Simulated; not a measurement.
# Zr2O at 2 levels of theory: results, times and hardware

The system is a crystal of composition Zr2O. A run at the r²SCAN level (3 atoms, 14×14×10 k mesh) needed 50 s, on 1 thread of an Intel Xeon Platinum 8488C (Sapphire Rapids). Every run below took under a minute.

Cell: 3 atoms, space group P4/mmm, edges of 3.182, 3.182 and 4.712 Å, angles of 90°, 15.90 Å³ per atom. Single points with forces, stress, bands on a path, DOS, Bader charges, populations and fields on a grid, run with an electronic-structure code. Settings: a 14×14×10 k mesh; no spin polarisation. Each one ran with 1 thread of an Intel Xeon Platinum 8488C (Sapphire Rapids).

| Method | Basis | Gap (eV) | Pressure (GPa) | Wall time |
| --- | --- | --- | --- | --- |
| PBE | PAW, 420 eV | none | 0.0 | 34 s |
| r²SCAN | PAW, 500 eV | none | −1.0 | 50 s |

No cost ratio is given, since the runs differ in settings.

The r²SCAN run was launched with `dft run input.yaml --threads 1 --pin off --max-ram 2560MiB --backend cpu --events-out ev --progress --plain --runs-dir out`.

Times are wall-clock times, each measured once on a shared host, where other jobs can slow it. The program was a development build of December 2026, and later builds may differ in speed. The results hold for the settings shown, and need not be converged.
